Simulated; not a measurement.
# Ca3Cd: results and run times by method

The system is a crystal of composition Ca3Cd. A run at the r²SCAN level (4 atoms, 8×8×8 k mesh) needed 42 s, on 1 thread of an AMD EPYC 7R43 (Zen 3).

Cell: 4 atoms, space group Pm-3m, edges of 5.159 Å, angles of 90°, 34.32 Å³ per atom. Single points with forces and stress, run with an electronic-structure code. Settings: an 8×8×8 k mesh; no spin polarisation.
- PBE (plane waves to 420 eV with PAW; also analysis of states): 88 s on 1 thread of an Arm Neoverse V1; no gap, pressure 0.0 GPa
- r²SCAN (plane waves to 500 eV with PAW; also Bader charges and fields on a grid): 42 s on 1 thread of an AMD EPYC 7R43 (Zen 3); no gap, pressure −0.1 GPa

No cost ratio is given, since the runs differ in hardware and settings.

The r²SCAN run was launched with `dft run input.yaml --threads 1 --pin off --max-ram 2560MiB --backend cpu --events-out ev --progress --plain --runs-dir out`.

Times are wall-clock times, each measured once on a host shared with other jobs, which makes it rough. The program was a development build of December 2026, and later builds may differ in speed. Results belong to these settings; their convergence is not shown here.
